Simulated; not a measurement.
# B2SnH6O2: results and run times by method

B2SnH6O2 (SMILES B[O][SnH2][BH]O) has 11 atoms, and is taken here as neutral and with spin multiplicity 3, which need not be its ground state. A run at the ωB97X-V/def2-TZVPD level (264 basis functions) finished in 25 s, on 4 threads of an Arm Neoverse V2. Every run below took under a minute.

Neighbour distances include: Sn–O 2.02 Å, B–Sn 2.28 Å, B–O 1.32 to 1.34 Å, Sn–H 1.71 Å. Single points, computed with an electronic-structure code. Settings: unrestricted. Hardware for each run: 4 threads of an Arm Neoverse V2.

| Method | Basis | Energy (hartree) | Dipole (D) | Wall time | Notes |
| --- | --- | --- | --- | --- | --- |
| LC-ωPBE | STO-3G (53 functions) | −6165.53502 | 1.99 | 1.9 s | also forces |
| revPBE0 | STO-3G (53 functions) | −6166.14370 | 1.82 | 1.6 s | also forces |
| ωB97X-V | def2-TZVPD (264 functions) | −417.97057 | – | 25 s | core potential |

No ratio to LC-ωPBE/STO-3G is drawn for revPBE0/STO-3G or ωB97X-V/def2-TZVPD, because of different settings or searches for a lower state.

The ωB97X-V/def2-TZVPD run was launched with `dft run in.yaml --threads 4 --pin off --events-out ev --progress --plain --max-ram 10444MiB`.

Each time is the wall time of a single run on a host shared with other jobs, which makes it rough. The times of the program are those of a development build of December 2026. Unless noted, its times include a search for a lower state from other starts. Results belong to these settings; their convergence is not shown here.
